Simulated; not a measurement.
# CaMn2As2: results and run times by method

The system is a crystal of composition CaMn2As2. A run at the r²SCAN level (5 atoms, 12×12×12 k mesh) needed 97 s, on 1 thread of an AMD EPYC 9R45 (Zen 5), building on an earlier run. Every run below took under five minutes.

Cell: 5 atoms, space group I4/mmm, edges of 6.771 Å, angles of 146°, 146° and 48.9°, 19.35 Å³ per atom. Single points with populations, run with an electronic-structure code. Settings: a 12×12×12 k mesh; spin-polarised; started from an earlier run. Hardware for each run: 1 thread of an AMD EPYC 9R45 (Zen 5).

| Method | Basis | Gap (eV) | Pressure (GPa) | Wall time | Notes |
| --- | --- | --- | --- | --- | --- |
| PBE | PAW, 420 eV | none | 0.0 | 2.7 min | also forces, stress, bands on a path, DOS, Bader charges and fields on a grid |
| r²SCAN | PAW, 500 eV | 0.18 | – | 97 s | also analysis of states |

No ratio is drawn from the two times, since the runs differ in settings.

The r²SCAN run was launched with `dft run input.yaml --threads 1 --pin off --max-ram 2560MiB --backend cpu --events-out ev --progress --plain --runs-dir out`.

Times are wall-clock times, each measured once on a host shared with other jobs, which makes it rough. The program was a development build of December 2026, and later builds may differ in speed. With spin, its times can include a search for a lower state. Gaps are read on the k mesh, which can miss the band edges. Some runs may not have reached the lowest state. Results belong to these settings; their convergence is not shown here.
